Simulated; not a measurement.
# CHGaS at 14 levels of theory: results, times and hardware

CHGaS has 4 atoms, and is taken here as neutral and with spin multiplicity 3, which need not be its ground state. A run at the CCSDT(Q)/cc-pVDZ level (64 basis functions) finished in 3.1 min, on 1 thread of an Arm Neoverse V1. Every run below took under five minutes.

Neighbour distances: Ga–S 2.01 Å, Ga–C 1.85 Å, C–H 1.08 Å. Single points, run with an electronic-structure code. Hardware for each run: 1 thread of an Arm Neoverse V1.

| Method | Basis | Energy (hartree) | Correlation energy (hartree) | Dipole (D) | Wall time | Notes |
| --- | --- | --- | --- | --- | --- | --- |
| BLYP | cc-pVDZ (64 functions) | −2361.67515 | – | – | 4.4 s | unrestricted |
| PBE | cc-pVDZ (64 functions) | −2361.10766 | – | – | 4.4 s | unrestricted |
| r²SCAN | cc-pVDZ (64 functions) | −2361.56572 | – | 3.67 | 7.5 s | unrestricted; also forces |
| HF | cc-pVDZ (64 functions) | −2359.14123 | – | – | 1.8 s | unrestricted |
| B3LYP | cc-pVDZ (64 functions) | −2361.68596 | – | – | 4.2 s | unrestricted |
| BHLYP | cc-pVDZ (64 functions) | −2361.57304 | – | – | 4.2 s | unrestricted |
| ωB97M-V | cc-pVDZ (64 functions) | −2361.47779 | – | 4.24 | 19 s | unrestricted; also forces |
| B2PLYP | cc-pVDZ (64 functions) | −2361.02270 | – | – | 4.9 s | 20 frozen orbitals; unrestricted |
| MP2 | 6-31G (53 functions) | −2359.15476 | −0.36327 | – | 2.5 s | no frozen orbitals; unrestricted; also forces |
| RPA@PBE | cc-pVDZ (64 functions) | −2359.56560 | −0.47525 | – | 8.0 s | 20 frozen orbitals; unrestricted |
| FIC-NEVPT4(SD)(4,4) | STO-3G (33 functions) | −2332.10786 | – | – | 2.6 s | frozen core; restricted open-shell |
| BCCD | cc-pVDZ (64 functions) | −2359.43204 | −0.29082 | – | 12 s | 20 frozen orbitals; unrestricted |
| CCSD(T) | cc-pVDZ (64 functions) | −2359.44434 | −0.30311 | – | 19 s | 20 frozen orbitals; unrestricted; also forces |
| CCSDT(Q) | cc-pVDZ (64 functions) | −2359.44715 | −0.30591 | – | 3.1 min | 20 frozen orbitals; unrestricted |

No ratio to PBE/cc-pVDZ is drawn for the higher levels, because of different settings or searches for a lower state. CCSDT(Q)/cc-pVDZ lies 2.81 millihartree below CCSD(T)/cc-pVDZ.

The CCSDT(Q)/cc-pVDZ run was launched with `dft run in.yaml --threads 1 --pin off --events-out ev --progress --plain --max-ram 2393MiB`.

Each time is the wall time of a single run on a host shared with other jobs, which makes it rough. The times of the program are those of a development build of December 2026. Unless noted, its times include a search for a lower state from other starts. Results belong to these settings; their convergence is not shown here.
